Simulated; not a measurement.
# How long does CCSD(T) take for CH5MgSi?

CH5MgSi has 8 atoms, and is taken here with a charge of −1 and with spin multiplicity 1. A run at the CCSD(T)/def2-TZVPPD level (205 basis functions) needed 1.8 min, on 2 threads of an Arm Neoverse V1. Every run below took under five minutes.

Neighbour distances include: Si–C 1.70 Å, Mg–C 2.21 Å, Si–H 1.49 to 1.50 Å, C–H 1.10 Å. No bond of normal length joins CH3MgSi and H2, which come within 2.74 Å. Single points, run with an electronic-structure code. Settings: def2-TZVPPD (205 functions). Each one ran with 2 threads of an Arm Neoverse V1.
- PBE-D4: 3.5 s; energy −530.29826 hartree
- r²SCAN-D4: 7.5 s; energy −530.54244 hartree
- B3LYP-D4: 4.2 s; energy −530.69187 hartree
- PBE0-D4: 3.5 s; energy −530.34556 hartree, HOMO–LUMO gap 2.24 eV
- ωB97M-V: 15 s; energy −530.55228 hartree
- CCSD(T) (7 frozen orbitals): 1.8 min; energy −529.83272 hartree, correlation energy −0.60088 hartree

On like hardware and at like settings, r²SCAN-D4 took about 2.1 times as long as PBE-D4, ωB97M-V about 4.3 times and CCSD(T) about 30 times. The highest filled level lies above zero in at least one run, where the extra charge is then held only by the finite basis.

The CCSD(T) run was launched with `dft run in.yaml --threads 2 --pin off --events-out ev --progress --plain --max-ram 4352MiB`.

Each time is the wall time of a single run on a shared host, where other jobs can slow it. The times of the program are those of a development build of December 2026. Unless noted, its times include a search for a lower state from other starts. The results hold for the settings shown, and need not be converged.
